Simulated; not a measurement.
# What PBE and CCSD(T) cost for Li6Al

Li6Al has 7 atoms, and is taken here as neutral and with spin multiplicity 2. A run at the CCSD(T)/def2-TZVPP level (156 basis functions) needed 43 s, on 4 threads of an Arm Neoverse V2, building on an earlier run. Every run below took under a minute.

Neighbour distances: Li–Al 2.58 to 2.62 Å, Li–Li 3.03 to 3.08 Å. Single points, computed with an electronic-structure code. Settings: unrestricted; no search from other starts; started from an earlier run. Each run used 4 threads of an Arm Neoverse V2.
- PBE-D4 (def2-TZVP, 121 functions; also forces): 1.7 s; energy −287.30235 hartree, dipole 0.61 D
- r²SCAN-D4 (def2-TZVP, 121 functions): 3.9 s; energy −287.50842 hartree
- B3LYP-D4 (def2-TZVP, 121 functions): 1.9 s; energy −287.61638 hartree
- CAM-B3LYP-D4 (def2-TZVP, 121 functions): 2.2 s; energy −287.45856 hartree
- PBE0-D4 (def2-TZVP, 121 functions): 2.0 s; energy −287.34395 hartree
- CCSD(T) (def2-TZVPP, 156 functions; 5 frozen orbitals): 43 s; energy −287.02362 hartree, correlation energy −0.41881 hartree

No ratio to PBE-D4/def2-TZVP is drawn for the higher levels, since the runs differ in settings. ⟨S²⟩ of the unrestricted determinant reaches 1.51, against 0.75 for a pure spin state. The T1 diagnostic reaches 0.072, so coupled cluster is less dependable here than usual.

The CCSD(T)/def2-TZVPP run was launched with `dft run in.yaml --threads 4 --pin off --events-out ev --progress --plain --max-ram 3916MiB`.

Each time is the wall time of a single run on a shared host, where other jobs can slow it. The program was a development build of December 2026, and later builds may differ in speed. Results belong to these settings; their convergence is not shown here.
